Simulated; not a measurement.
# Timings for C5H9Ga: r²SCAN, CCSD(T) and more

C5H9Ga (SMILES C=CC=C[CH2][GaH2]) has 15 atoms, and is taken here as neutral and with spin multiplicity 1. A run at the CCSD(T)/def2-SVP level (147 basis functions) needed 35 s, on 4 threads of an Arm Neoverse V1. Every run below took under a minute.

Neighbour distances: Ga–C 2.01 Å, C–C 1.34 to 1.49 Å, Ga–H 1.57 Å, C–H 1.09 to 1.10 Å. Single points, computed with an electronic-structure code. Each run used 4 threads of an Arm Neoverse V1.

| Method | Basis | Energy (hartree) | Correlation energy (hartree) | Wall time | Notes |
| --- | --- | --- | --- | --- | --- |
| MP2 | def2-TZVPP (329 functions) | −2118.89562 | −1.05772 | 11 s | 14 frozen orbitals |
| CCSD(T) | def2-SVP (147 functions) | −2118.36025 | −0.98299 | 35 s | 14 frozen orbitals |

No cost ratio is given, since the runs differ in settings.

Another geometry was used too. Neighbour distances: Ga–C 2.06 Å, C–C 1.33 to 1.48 Å, Ga–H 1.58 to 1.59 Å, C–H 1.08 to 1.10 Å. Single point, run with an electronic-structure code. Settings: def2-SVP (147 functions); no search from other starts. r²SCAN-D4 took 2.1 s on 4 threads of an Arm Neoverse V1. Result: energy −2120.21243 hartree.

The CCSD(T)/def2-SVP run was launched with `dft run input.yaml --threads 4 --pin off --max-ram 7830MiB --events-out events.jsonl --progress --plain --runs-dir runs`.

Each time is the wall time of a single run on a host shared with other jobs, which makes it rough. The program was a development build of December 2026, and later builds may differ in speed. Unless noted, its times include a search for a lower state from other starts. Results belong to these settings; their convergence is not shown here.
